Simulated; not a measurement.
# What PBE and CCSD(T) cost for SiNH4S

SiNH4S (SMILES N[SiH+]S) has 7 atoms, and is taken here with a charge of +1 and with spin multiplicity 1. A run at the CCSD(T)/def2-TZVPP level (171 basis functions) needed 17 s, on 2 threads of an Arm Neoverse V2. Every run below took under a minute.

Neighbour distances include: Si–S 2.04 Å, Si–N 1.64 Å, S–H 1.35 Å, Si–H 1.47 Å. Single points, computed with an electronic-structure code. Settings: def2-TZVPP (171 functions). Hardware for each run: 2 threads of an Arm Neoverse V2.
- PBE-D4: 1.3 s; energy −744.28365 hartree
- r²SCAN-D4: 2.9 s; energy −744.58458 hartree
- B3LYP-D4: 1.8 s; energy −744.71609 hartree
- PBE0-D4: 1.9 s; energy −744.34570 hartree, HOMO–LUMO gap 6.59 eV
- ωB97M-V: 6.0 s; energy −744.60082 hartree
- CCSD(T) (11 frozen orbitals): 17 s; energy −743.64119 hartree, correlation energy −0.54617 hartree

With matching settings and hardware, r²SCAN-D4 took about 2.2 times as long as PBE-D4, ωB97M-V about 4.6 times and CCSD(T) about 13 times.

The CCSD(T) run was launched with `dft run in.yaml --threads 2 --pin off --events-out ev --progress --plain --max-ram 4352MiB`.

Each time is the wall time of a single run on a host shared with other jobs, which makes it rough. The times of the program are those of a development build of December 2026. Unless noted, its times include a search for a lower state from other starts. Results belong to these settings; their convergence is not shown here.
